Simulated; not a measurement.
# Timings for CH8O2Si3: r²SCAN, CCSD(T) and more

CH8O2Si3 (SMILES O=C[SiH2][SiH2][SiH2]O) has 14 atoms, and is taken here as neutral and with spin multiplicity 1. A run at the CCSD(T)/def2-SVP level (136 basis functions) took 14 s, on 2 threads of an Intel Xeon 6975P-C (Granite Rapids).

Neighbour distances include: Si–Si 2.35 to 2.36 Å, Si–O 1.66 Å, Si–C 1.95 Å, C–O 1.22 Å. Single points, computed with an electronic-structure code. Hardware for each run: 2 threads of an Intel Xeon 6975P-C (Granite Rapids).

| Method | Basis | Energy (hartree) | Correlation energy (hartree) | Wall time | Notes |
| --- | --- | --- | --- | --- | --- |
| MP2 | def2-TZVPP (331 functions) | −1060.18351 | −0.99818 | 15 s | 18 frozen orbitals |
| CCSD(T) | def2-SVP (136 functions) | −1059.52969 | −0.89044 | 14 s | 18 frozen orbitals |

No cost ratio is given, since the runs differ in settings.

Another geometry was used too. Neighbour distances include: Si–Si 2.32 Å, Si–O 1.62 Å, Si–C 1.92 Å, C–O 1.21 Å. Single point, run with an electronic-structure code. Settings: def2-SVP (136 functions); no search from other starts. r²SCAN-D4 took 2.2 s on 2 threads of an Intel Xeon 6975P-C (Granite Rapids). Result: energy −1061.25201 hartree, HOMO–LUMO gap 3.36 eV.

The CCSD(T)/def2-SVP run was launched with `dft run input.yaml --threads 2 --pin off --max-ram 5220MiB --events-out events.jsonl --progress --plain --runs-dir runs`.

Times are wall-clock times, each measured once on a host shared with other jobs, which makes it rough. The program was a development build of December 2026, and later builds may differ in speed. Unless noted, its times include a search for a lower state from other starts. Results belong to these settings; their convergence is not shown here.
